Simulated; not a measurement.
# What BLYP and CCSD(T) cost for CH4SiZn

CH4SiZn has 7 atoms, and is taken here as neutral and with spin multiplicity 1. A run at the CCSD(T)/def2-TZVPP level (193 basis functions) finished in 27 s, on 2 threads of an Intel Xeon Platinum 8581C (Emerald Rapids).

Neighbour distances: Si–C 1.71 Å, Si–H 1.48 Å, C–H 1.08 Å. No bond of normal length joins CH4Si and Zn, which come within 2.98 Å. Single points, computed with an electronic-structure code. Each one ran with 2 threads of an Intel Xeon Platinum 8581C (Emerald Rapids).

| Method | Basis | Energy (hartree) | Correlation energy (hartree) | HOMO–LUMO gap (eV) | Dipole (D) | Wall time | Notes |
| --- | --- | --- | --- | --- | --- | --- | --- |
| BLYP-D4 | def2-TZVPP (193 functions) | −2109.44704 | – | 2.61 | – | 1.4 s |  |
| revPBE-D4 | def2-TZVPP (193 functions) | −2109.19338 | – | 2.59 | – | 1.2 s |  |
| B97M-V | def2-TZVPP (193 functions) | −2108.93211 | – | 2.76 | – | 4.8 s |  |
| r²SCAN-D4 | def2-TZVPP (193 functions) | −2109.28915 | – | 2.82 | 0.78 | 2.6 s | also forces |
| HSE06-D4 | def2-TZVPP (193 functions) | −2108.92819 | – | 3.28 | – | 2.1 s |  |
| PBE0-D4 | def2-TZVPP (193 functions) | −2108.93897 | – | 4.02 | – | 1.8 s |  |
| ωB97X-V | def2-TZVPP (193 functions) | −2109.11943 | – | 7.78 | – | 4.6 s |  |
| PBE-QIDH | def2-TZVPP (193 functions) | −2108.58584 | – | – | – | 3.1 s | 15 frozen orbitals |
| MP2 | def2-QZVPP (347 functions) | −2107.78561 | −0.85276 | – | – | 13 s | 15 frozen orbitals |
| RPA@PBE | def2-TZVPP (193 functions) | −2107.98969 | −1.16775 | – | – | 2.7 s | 15 frozen orbitals |
| CCSD(T) | def2-TZVPP (193 functions) | −2107.69507 | −0.81327 | – | – | 27 s | 15 frozen orbitals |

With matching settings and hardware, PBE-QIDH/def2-TZVPP took about 2.3 times as long as BLYP-D4/def2-TZVPP, RPA@PBE/def2-TZVPP about 2.0 times and CCSD(T)/def2-TZVPP about 20 times. No ratio to BLYP-D4/def2-TZVPP is drawn for r²SCAN-D4/def2-TZVPP or MP2/def2-QZVPP, since the runs differ in settings.

The CCSD(T)/def2-TZVPP run was launched with `dft run in.yaml --threads 2 --pin off --events-out ev --progress --plain --max-ram 4352MiB`.

Times are wall-clock times, each measured once on a host shared with other jobs, which makes it rough. The times of the program are those of a development build of December 2026. Unless noted, its times include a search for a lower state from other starts. Results belong to these settings; their convergence is not shown here.
